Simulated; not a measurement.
# How long does ωB97X take for C2H9AsFGa?

C2H9AsFGa has 14 atoms, and is taken here as neutral and with spin multiplicity 3, which need not be its ground state. A run at the ωB97X/def2-TZVP level (243 basis functions) needed 84 s, on 8 threads of an Intel Xeon at 2.5 GHz. Every run below took under five minutes.

Neighbour distances include: Ga–As 2.64 Å, Ga–F 1.84 Å, Ga–C 1.91 to 1.93 Å, As–H 1.56 to 1.71 Å. No bond of normal length joins C2H8AsFGa and H, which come within 1.39 Å. The geometry need not be a minimum. Single point, run with an electronic-structure code. Settings: def2-TZVP (243 functions); unrestricted. ωB97X took 84 s on 8 threads of an Intel Xeon at 2.5 GHz. Result: energy −4342.04976 hartree.

Another geometry was used too. Neighbour distances include: Ga–As 2.63 Å, Ga–F 1.87 Å, Ga–C 1.72 to 2.13 Å, As–H 1.49 to 1.51 Å. The geometry need not be a minimum. Single point, run with an electronic-structure code. Settings: aug-pcseg-2 (463 functions); unrestricted; scalar-relativistic. PBEsol-D4 took 3.5 min on 8 threads of an Intel Xeon at 2.5 GHz. Result: energy −4372.45402 hartree.

The ωB97X/def2-TZVP run was launched with `dft run in.yaml --threads 8 --pin off --events-out ev --progress --plain --max-ram 20889MiB`.

Each time is the wall time of a single run on a host shared with other jobs, which makes it rough. The program was a development build of December 2026, and later builds may differ in speed. Unless noted, its times include a search for a lower state from other starts. The results hold for the settings shown, and need not be converged.
